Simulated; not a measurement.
# How long does r²SCAN take for GaSi2H4ClF?

GaSi2H4ClF (SMILES [F][Ga+][SiH2][SiH2]Cl) has 9 atoms, and is taken here with a charge of +1 and with spin multiplicity 1. A run at the r²SCAN-D4/def2-SVP level (120 basis functions) needed 1.6 s, on 2 threads of an Intel Xeon Platinum 8375C (Ice Lake). Every run below took under ten seconds.

Neighbour distances include: Ga–Si 2.84 Å, Ga–F 1.75 Å, Si–Cl 1.98 Å, Si–Si 2.43 Å. Single points, computed with an electronic-structure code. Hardware for each run: 2 threads of an Intel Xeon Platinum 8375C (Ice Lake).

| Method | Basis | Energy (hartree) | HOMO–LUMO gap (eV) | Wall time | Notes |
| --- | --- | --- | --- | --- | --- |
| r²SCAN-D4 | def2-SVP (120 functions) | −3065.29330 | 3.53 | 1.6 s | no search from other starts |
| HF | STO-3G (54 functions) | −3026.89344 | – | 0.46 s |  |

No ratio is drawn from the two times, since the runs differ in settings.

The r²SCAN-D4/def2-SVP run was launched with `dft run input.yaml --threads 2 --pin off --max-ram 4350MiB --events-out events.jsonl --progress --plain --runs-dir runs`.

Times are wall-clock times, each measured once on a host shared with other jobs, which makes it rough. The times of the program are those of a development build of December 2026. Unless noted, its times include a search for a lower state from other starts. Results belong to these settings; their convergence is not shown here.
